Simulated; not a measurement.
# Si2PF: results and run times by method

Si2PF (SMILES F[Si]1=[Si]=P1) has 4 atoms, and is taken here as neutral and with spin multiplicity 3, which need not be its ground state. A run at the PBE0/def2-TZVPD level (169 basis functions) took 13 s, on 1 thread of an Intel Xeon 6975P-C (Granite Rapids). Every run below took under a minute.

Neighbour distances: Si–P 2.19 to 2.27 Å, Si–Si 2.43 Å, Si–F 1.66 Å. Single points, computed with an electronic-structure code. Settings: unrestricted. Hardware for each run: 1 thread of an Intel Xeon 6975P-C (Granite Rapids).
- r²SCAN-D4 (def2-SVP, 68 functions; no search from other starts): 1.8 s; energy −1019.66435 hartree
- HF (STO-3G, 32 functions): 0.94 s; energy −1006.03062 hartree

No cost ratio is given, since the runs differ in settings.

Another geometry was used too. Neighbour distances: Si–P 2.09 to 2.32 Å, Si–Si 2.23 Å, Si–F 1.61 Å. Single point, run with an electronic-structure code. Settings: def2-TZVPD (169 functions); unrestricted. PBE0 took 13 s on 1 thread of an Intel Xeon 6975P-C (Granite Rapids). Result: energy −1019.73326 hartree.

The PBE0/def2-TZVPD run was launched with `dft run input.yaml --threads 1 --pin off --max-ram 2610MiB --events-out events.jsonl --progress --plain --runs-dir runs`.

Each time is the wall time of a single run on a shared host, where other jobs can slow it. The program was a development build of December 2026, and later builds may differ in speed. Unless noted, its times include a search for a lower state from other starts. The results hold for the settings shown, and need not be converged.
